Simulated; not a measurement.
# Cd15S17: results and run times by method

The system is a supercell of composition Cd15S17. A run at the HSE06 level (32 atoms, 1×1×1 shifted k mesh) finished in 50 s, on 8 threads of an Intel Xeon 6975P-C (Granite Rapids), building on an earlier run. Every run below took under a minute.

Cell: 32 atoms, edges of 8.328, 8.328 and 13.535 Å, angles of 90°, 90° and 120°, 25.40 Å³ per atom. Single points with forces, run with an electronic-structure code. Settings: a 1×1×1 shifted k mesh; no spin polarisation. Each run used 8 threads of an Intel Xeon 6975P-C (Granite Rapids).
- PBE (plane waves to 550 eV with PAW (an earlier set)): 6.8 s; gap 1.46 eV, largest force 0.030 eV/Å
- r²SCAN (plane waves to 500 eV with PAW (an earlier set)): 6.5 s; gap 1.68 eV, largest force 0.203 eV/Å
- HSE06 (plane waves to 420 eV with PAW (an earlier set); started from an earlier run; also populations and analysis of states): 50 s; largest force 0.370 eV/Å

No ratio to PBE is drawn for r²SCAN or HSE06, since the runs differ in settings. At one k point in this cell, the results of HSE06 may be off.

The HSE06 run was launched with `dft run input.yaml --threads 8 --pin off --max-ram 18841MiB --backend cpu --events-out ev --progress --plain --runs-dir out`.

Times are wall-clock times, each measured once on a shared host, where other jobs can slow it. The program was a development build of December 2026, and later builds may differ in speed. Gaps lie between the cell's highest filled and lowest empty level on the k mesh. The 1×1×1 mesh is coarse, and a denser one would cost more. The results hold for the settings shown, and need not be converged.
